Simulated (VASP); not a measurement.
What PBE and r²SCAN cost for Lu3HgH4

The system is a crystal of composition Lu3HgH4. A run at the r²SCAN level (8 atoms, 6×6×6 k mesh) finished in 11 min in VASP, with 1 MPI rank on an AMD EPYC (Zen 5).

Cell: 8 atoms, space group P-43m, edges of 4.975 Å, angles of 90°, 15.39 Å³ per atom. Single points with forces, stress and fields on a grid, computed with VASP 6.6.1. Settings: a 6×6×6 k mesh; no spin polarisation. Each one ran with 1 MPI rank on an AMD EPYC (Zen 5).

Method  Basis                    Gap (eV)  Pressure (GPa)  Largest force (eV/Å)  Wall time
PBE     PAW (H, Hg, Lu), 600 eV  none      0.3             0.004                 2.3 min
r²SCAN  PAW (H, Hg, Lu), 660 eV  none      −1.0            0.037                 11 min

No cost ratio is given, since the runs differ in settings. The time of r²SCAN includes a first step with PBE, which took 2.5 min.

Each step of the r²SCAN run was launched with:
    mpirun -np 1 vasp_std > vasp.out

Times are wall-clock times, each measured once on a shared host, where other jobs can slow it. Results belong to these settings; their convergence is not shown here.
